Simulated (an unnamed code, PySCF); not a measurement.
# What r²SCAN cost for C3H9FSSi2

C3H9FSSi2 (SMILES FCC=C[SiH2]S[SiH3]) has 16 atoms, and is taken here as neutral and with spin multiplicity 1. An NMR calculation at the PBE0/pcSseg-1 level (185 basis functions) finished in PySCF.

Neighbour distances include: Si–S 2.14 to 2.16 Å, Si–C 1.88 Å, C–F 1.37 Å, C–C 1.33 to 1.49 Å. Single points, run with the unnamed code. Each run used 4 threads of an Arm Neoverse V1.
- r²SCAN-D4 (def2-SVP, 155 functions; no search from other starts): 2.4 s; energy −1196.09989 hartree
- HF (STO-3G, 56 functions): 0.24 s; energy −1179.88621 hartree

No cost ratio is given, since the runs differ in settings.

Another geometry was used too. Neighbour distances include: Si–S 2.13 to 2.16 Å, Si–C 1.88 Å, C–F 1.37 Å, C–C 1.32 to 1.49 Å. NMR calculation with field gradients, computed with PySCF 2.14.0 (with in-house routines). Settings: pcSseg-1 (185 functions); density fitting; PBE0. Result: mean C shielding 63.6 ppm, mean H shielding 26.38 ppm, HOMO–LUMO gap 6.38 eV.

The r²SCAN-D4/def2-SVP run was launched with `dft run input.yaml --threads 4 --pin off --max-ram 7830MiB --events-out events.jsonl --progress --plain --runs-dir runs`.

Each time is the wall time of a single run on a host shared with other jobs, which makes it rough. The times of the unnamed code are those of a development build of December 2026. Unless noted, its times include a search for a lower state from other starts. Results belong to these settings; their convergence is not shown here.
